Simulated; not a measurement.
# How long does CCSD(T) take for C3H9BO3?

C3H9BO3 (SMILES CCOB(O)OC) has 16 atoms, and is taken here as neutral and with spin multiplicity 1. A run at the CCSD(T)/def2-SVP level (143 basis functions) took 27 s, on 4 threads of an Arm Neoverse V2. Every run below took under a minute.

Neighbour distances include: C–O 1.41 to 1.42 Å, B–O 1.36 to 1.37 Å, C–C 1.52 Å, O–H 0.97 Å. Single points, computed with an electronic-structure code. Each run used 4 threads of an Arm Neoverse V2.

| Method | Basis | Energy (hartree) | Correlation energy (hartree) | Wall time | Notes |
| --- | --- | --- | --- | --- | --- |
| MP2 | def2-TZVPP (343 functions) | −369.75329 | −1.32527 | 6.6 s | 7 frozen orbitals |
| CCSD(T) | def2-SVP (143 functions) | −369.14456 | −1.14713 | 27 s | 7 frozen orbitals |

No cost ratio is given, since the runs differ in settings.

Another geometry was used too. Neighbour distances include: C–O 1.41 to 1.42 Å, B–O 1.36 to 1.37 Å, C–C 1.52 Å, O–H 0.96 Å. Single point, run with an electronic-structure code. Settings: def2-SVP (143 functions); no search from other starts. r²SCAN-D4 took 1.7 s on 4 threads of an Arm Neoverse V2. Result: energy −369.92404 hartree.

The CCSD(T)/def2-SVP run was launched with `dft run input.yaml --threads 4 --pin off --max-ram 7830MiB --events-out events.jsonl --progress --plain --runs-dir runs`.

Each time is the wall time of a single run on a host shared with other jobs, which makes it rough. The times of the program are those of a development build of December 2026. Unless noted, its times include a search for a lower state from other starts. The results hold for the settings shown, and need not be converged.
